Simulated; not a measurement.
Timings for C3H5BrO: PBE, CCSD(T) and more

C3H5BrO (SMILES C=C(Br)OC) has 10 atoms, and is taken here as neutral and with spin multiplicity 1. A run at the CCSD(T)/def2-TZVPP level (242 basis functions) took 3.4 min, on 4 threads of an Arm Neoverse V2.

Neighbour distances: C–Br 1.92 Å, C–O 1.33 to 1.42 Å, C–C 1.32 Å, C–H 1.08 to 1.09 Å. Single points, computed with an electronic-structure code. Each run used 4 threads of an Arm Neoverse V2.

Method     Basis                       Energy (hartree)  Correlation energy (hartree)  HOMO–LUMO gap (eV)  Dipole (D)  Wall time  Notes
PBE-D4     def2-TZVPP (242 functions)  −2766.13028       –                             4.89                1.58        2.4 s      also forces
r²SCAN-D4  def2-TZVPP (242 functions)  −2766.62262       –                             5.34                1.64        4.7 s      also forces
B3LYP-D4   def2-TZVPP (242 functions)  −2766.78997       –                             6.58                1.55        4.5 s      also forces
PBE0-D4    def2-TZVPP (242 functions)  −2766.22832       –                             7.07                –           2.8 s
ωB97X-V    def2-TZVPP (242 functions)  −2766.44740       –                             11.59               –           7.5 s
B2PLYP     def2-TZVPP (242 functions)  −2766.20364       –                             –                   –           5.5 s      13 frozen orbitals
MP2        def2-QZVPP (467 functions)  −2765.26113       −1.37773                      –                   –           23 s       13 frozen orbitals
CCSD(T)    def2-TZVPP (242 functions)  −2764.90602       −1.08069                      –                   –           3.4 min    13 frozen orbitals

At the same numerical settings on the same kind of machine, r²SCAN-D4/def2-TZVPP took about 2.0 times as long as PBE-D4/def2-TZVPP, and B3LYP-D4/def2-TZVPP about 1.9 times. No ratio to PBE-D4/def2-TZVPP is drawn for the other higher levels, since the runs differ in settings.

The CCSD(T)/def2-TZVPP run was launched with:
    dft run in.yaml --threads 4 --pin off --events-out ev --progress --plain --max-ram 10444MiB

Times are wall-clock times, each measured once on a shared host, where other jobs can slow it. The times of the program are those of a development build of December 2026. Unless noted, its times include a search for a lower state from other starts. Results belong to these settings; their convergence is not shown here.
